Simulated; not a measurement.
# The cost of calculations on C4H12CuN2P

C4H12CuN2P has 20 atoms, and is taken here as neutral and with spin multiplicity 1. A run at the CCSD(T)/def2-SVP level (193 basis functions) needed 4.7 min, on 4 threads of an Arm Neoverse N1, building on an earlier run. Every run below took under five minutes.

Neighbour distances include: Cu–P 2.13 Å, Cu–N 2.04 Å, Cu–C 2.44 Å, C–N 1.34 to 1.44 Å. Single points, computed with an electronic-structure code. Settings: no search from other starts. Hardware for each run: 4 threads of an Arm Neoverse N1.

| Method | Basis | Energy (hartree) | Correlation energy (hartree) | HOMO–LUMO gap (eV) | Dipole (D) | Wall time | Notes |
| --- | --- | --- | --- | --- | --- | --- | --- |
| LDA | def2-TZVP (340 functions) | −2244.76040 | – | 2.68 | – | 6.0 s | started from an earlier run |
| PBE-D4 | def2-TZVP (340 functions) | −2250.42946 | – | 2.69 | – | 11 s | started from an earlier run |
| r²SCAN-D4 | def2-TZVP (340 functions) | −2250.96999 | – | 3.04 | 1.95 | 23 s | started from an earlier run; also forces |
| HF | STO-3G (69 functions) | −2221.08732 | – | 4.95 | – | 1.8 s |  |
| BHLYP-D4 | def2-TZVP (340 functions) | −2250.92463 | – | 6.46 | – | 22 s | started from an earlier run |
| PBE0-D4 | def2-TZVP (340 functions) | −2250.47119 | – | 4.59 | – | 22 s | started from an earlier run |
| B2PLYP | def2-TZVP (340 functions) | −2250.48101 | – | – | – | 32 s | 20 frozen orbitals; started from an earlier run |
| MP2 | def2-TZVP (340 functions) | −2248.82157 | −1.71197 | – | – | 22 s | 20 frozen orbitals; started from an earlier run |
| RPA@PBE | def2-TZVP (340 functions) | −2249.59406 | −2.62028 | – | – | 32 s | 20 frozen orbitals; started from an earlier run |
| CCSD(T) | def2-SVP (193 functions) | −2247.94223 | −1.46926 | – | – | 4.7 min | 20 frozen orbitals; started from an earlier run |

No ratio to PBE-D4/def2-TZVP is drawn for the higher levels, because of different settings or a start from an earlier run.

The CCSD(T)/def2-SVP run was launched with `dft run in.yaml --threads 4 --pin off --events-out ev --progress --plain --max-ram 4787MiB`.

Times are wall-clock times, each measured once on a host shared with other jobs, which makes it rough. The program was a development build of December 2026, and later builds may differ in speed. Results belong to these settings; their convergence is not shown here.
